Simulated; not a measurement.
# CHGeLiZn at 3 levels of theory: results, times and hardware

CHGeLiZn has 5 atoms, and is taken here as neutral and with spin multiplicity 1. A run at the CCSD(T)/def2-TZVP level (147 basis functions) needed 3.3 min, on 1 thread of an Intel Xeon at 2.5 GHz (Skylake/Cascade Lake).

Neighbour distances include: Ge–C 1.74 Å, Li–Ge 2.76 Å, Li–Zn 2.84 Å, Li–C 2.06 Å. Single points, computed with an electronic-structure code. Each one ran with 1 thread of an Intel Xeon at 2.5 GHz (Skylake/Cascade Lake).

| Method | Basis | Energy (hartree) | Correlation energy (hartree) | HOMO–LUMO gap (eV) | Dipole (D) | Wall time | Notes |
| --- | --- | --- | --- | --- | --- | --- | --- |
| PBE0 | def2-TZVPD (168 functions) | −3902.00522 | – | 3.69 | 4.13 | 18 s | also forces |
| CCSD(T) | def2-TZVP (147 functions) | −3900.08881 | −1.07519 | – | – | 3.3 min | 15 frozen orbitals |

No cost ratio is given, since the runs differ in settings.

Another geometry was used too. Neighbour distances include: Ge–C 1.74 Å, Li–Ge 2.74 Å, Li–Zn 2.52 Å, Li–C 2.02 Å. Single point, computed with an electronic-structure code. Settings: def2-SVP (91 functions); no search from other starts. r²SCAN-D4 took 6.9 s on 1 thread of an Intel Xeon at 2.5 GHz (Skylake/Cascade Lake). Result: energy −3901.95666 hartree.

A busy host probably lengthened the run of r²SCAN-D4.

The CCSD(T)/def2-TZVP run was launched with `dft run input.yaml --threads 1 --pin off --max-ram 2610MiB --events-out events.jsonl --progress --plain --runs-dir runs`.

Each time is the wall time of a single run on a shared host, where other jobs can slow it. The times of the program are those of a development build of December 2026. Unless noted, its times include a search for a lower state from other starts. Results belong to these settings; their convergence is not shown here.
